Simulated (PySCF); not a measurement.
# How long does PBE0 take for CH10N2Si2?

CH10N2Si2 (SMILES N[SiH](N)C[SiH3]) has 15 atoms, and is taken here as neutral and with spin multiplicity 1. A TDDFT calculation at the PBE0/def2-SVPD level (188 basis functions) finished in 25 s in PySCF, on 1 thread of an Arm Neoverse V2.

Neighbour distances include: Si–N 1.73 Å, Si–C 1.89 to 1.91 Å, Si–H 1.47 Å, N–H 1.01 Å. TDDFT calculations with polarisability, computed with PySCF 2.14.0 (with in-house routines). Settings: def2-SVPD (188 functions); density fitting.
- revPBE (6 singlets and 5 triplets; Tamm–Dancoff): 18 s on 1 thread of an Intel Xeon 6975P-C (Granite Rapids); lowest singlet excitation 5.60 eV, HOMO–LUMO gap 5.56 eV
- PBE0 (6 singlets and 2 triplets): 25 s on 1 thread of an Arm Neoverse V2; lowest singlet excitation 6.51 eV, HOMO–LUMO gap 7.62 eV

No cost ratio is given, since the runs differ in hardware and settings.

Each time is the wall time of a single run on a shared host, where other jobs can slow it. The results hold for the settings shown, and need not be converged.
